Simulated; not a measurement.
# Ni3: results and run times by method

Ni3 has 3 atoms, and is taken here with a charge of −1 and with spin multiplicity 2. A run at the RPA@PBE/def2-TZVPD level (144 basis functions) took 6.0 s, on 4 threads of an Arm Neoverse V2, building on an earlier run. Every run below took under five minutes.

Neighbour distances: Ni–Ni 2.43 Å. Single points, computed with an electronic-structure code. Settings: unrestricted; no search from other starts. Each run used 4 threads of an Arm Neoverse V2.

| Method | Basis | Energy (hartree) | Correlation energy (hartree) | Wall time | Notes |
| --- | --- | --- | --- | --- | --- |
| PBE-D4 | def2-TZVPD (144 functions) | −4524.33991 | – | 8.0 s | started from an earlier run |
| revPBE-D4 | def2-TZVPD (144 functions) | −4524.76181 | – | 8.0 s | started from an earlier run |
| r²SCAN-D4 | def2-TZVPD (144 functions) | −4524.95858 | – | 38 s | started from an earlier run |
| HF | 6-31G (81 functions) | −4519.58351 | – | 7.0 s |  |
| LC-ωPBE | def2-TZVPD (144 functions) | −4524.34215 | – | 21 s | started from an earlier run |
| PBE0-D4 | def2-TZVPD (144 functions) | −4524.26575 | – | 24 s | started from an earlier run; also forces |
| ωB97M-V | def2-TZVPD (144 functions) | −4524.71164 | – | 2.0 min | started from an earlier run |
| PBE-QIDH | def2-TZVPD (144 functions) | −4523.69643 | – | 1.8 min | 15 frozen orbitals; started from an earlier run |
| MP2 | def2-TZVPD (144 functions) | −4522.33919 | −1.92311 | 41 s | 15 frozen orbitals; started from an earlier run |
| RPA@PBE | def2-TZVPD (144 functions) | −4522.71547 | −2.83146 | 6.0 s | 15 frozen orbitals; started from an earlier run |

No ratio to PBE-D4/def2-TZVPD is drawn for the higher levels, because of different settings or a start from an earlier run. The highest filled level lies above zero in at least one run, where the extra charge is then held only by the finite basis. ⟨S²⟩ of the unrestricted determinant reaches 2.92, against 0.75 for a pure spin state.

The RPA@PBE/def2-TZVPD run was launched with `dft run in.yaml --threads 4 --pin off --events-out ev --progress --plain --max-ram 3916MiB`.

Each time is the wall time of a single run on a shared host, where other jobs can slow it. The times of the program are those of a development build of December 2026. The results hold for the settings shown, and need not be converged.
